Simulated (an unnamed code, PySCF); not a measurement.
# The cost of calculations on C3H6O2Si

C3H6O2Si (SMILES C#C[SiH](O)OC) has 12 atoms, and is taken here as neutral and with spin multiplicity 1. An NMR calculation at the PBE0/pcSseg-1 level (139 basis functions) took 14 s in PySCF, on 1 thread of an Arm Neoverse V1.

Neighbour distances include: Si–O 1.62 to 1.63 Å, Si–C 1.86 Å, C–O 1.39 Å, C–C 1.20 Å. NMR calculation with field gradients, run with PySCF 2.14.0 (with in-house routines). Settings: pcSseg-1 (139 functions); density fitting. PBE0 took 14 s on 1 thread of an Arm Neoverse V1. Result: mean C shielding 107.3 ppm, mean H shielding 28.40 ppm, HOMO–LUMO gap 8.20 eV.

Neighbour distances include: Si–O 1.62 to 1.63 Å, Si–C 1.86 Å, C–O 1.39 Å, C–C 1.20 Å. Single point, run with the unnamed code. Settings: def2-QZVPD (595 functions); PBE. Result: energy −557.57418 hartree, HOMO–LUMO gap 5.59 eV.

Each time is the wall time of a single run on a shared host, where other jobs can slow it. Results belong to these settings; their convergence is not shown here.
